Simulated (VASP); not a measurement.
# RbCN: results and run times by method

The system is a crystal of composition RbCN. A run at the r²SCAN level (3 atoms, 7×7×7 k mesh) took 5.6 min in VASP, with 1 MPI rank on an AMD EPYC (Zen 5). Every run below took under ten minutes.

Cell: 3 atoms, space group Cm, edges of 3.991, 3.991 and 3.932 Å, angles of 93.2°, 93.2° and 86.6°, 20.78 Å³ per atom. Single point with forces and stress, run with VASP 6.6.1. Settings: plane waves to 660 eV with PAW (C, N, Rb_sv); a 7×7×7 k mesh; no spin polarisation. r²SCAN took 5.6 min with 1 MPI rank on an AMD EPYC (Zen 5). Result: gap 5.15 eV, pressure −0.6 GPa, largest force 2.415 eV/Å.

The forces show that the atoms are well away from equilibrium. The time of r²SCAN includes a first step with PBE, which took 91 s.

Another cell: 3 atoms, space group Cm, edges of 3.981, 3.981 and 3.923 Å, angles of 93.2°, 93.2° and 86.6°, 20.63 Å³ per atom. Single point with forces and stress, computed with VASP 6.6.1. Settings: plane waves to 600 eV with PAW (C, N, Rb_sv); a 7×7×7 k mesh; no spin polarisation. PBE took 52 s with 1 MPI rank on an AMD EPYC (Zen 5). Result: gap 4.65 eV, pressure 1.5 GPa, largest force 1.413 eV/Å.

The forces show that the atoms are well away from equilibrium.

Each step of the r²SCAN run was launched with `mpirun -np 1 vasp_std > vasp.out`.

Times are wall-clock times, each measured once on a shared host, where other jobs can slow it. Gaps are read on the k mesh, which can miss the band edges. The results hold for the settings shown, and need not be converged.
